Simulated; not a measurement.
# AuCd at 3 levels of theory: results, times and hardware

The system is a crystal of composition AuCd. A relaxation of cell and atoms at the r²SCAN level (18 atoms, 6×6×6 k mesh) finished in 3.7 min, on 8 threads of an Intel Xeon 6975P-C (Granite Rapids). Every run below took under five minutes.

Starting cell: 18 atoms, space group P31m, edges of 8.218, 8.218 and 5.830 Å, angles of 90°, 90° and 120°, 18.94 Å³ per atom. Relaxations of cell and atoms, computed with an electronic-structure code. Settings: a 6×6×6 k mesh; no spin polarisation.

| Method | Basis | Relaxed volume (Å³/atom) | Gap (eV) | Wall time | Hardware | Notes |
| --- | --- | --- | --- | --- | --- | --- |
| LDA | PAW (an earlier set), 420 eV | 17.63 | none | 4.4 min | 8 threads, AMD EPYC 7R43 (Zen 3) |  |
| PBE | PAW (an earlier set), 420 eV | 19.42 | none | 4.5 min | 8 threads, AMD EPYC 7R43 (Zen 3) |  |
| r²SCAN | PAW (an earlier set), 500 eV | 18.82 | none | 3.7 min | 8 threads, Intel Xeon 6975P-C (Granite Rapids) | also fields on a grid |

No ratio to PBE is drawn for r²SCAN, since the runs differ in hardware and settings.

The r²SCAN run was launched with `dft run input.yaml --threads 8 --pin off --max-ram 22528MiB --backend cpu --events-out ev --progress --plain --runs-dir out`.

Each time is the wall time of a single run on a shared host, where other jobs can slow it. The program was a development build of December 2026, and later builds may differ in speed. Results belong to these settings; their convergence is not shown here.
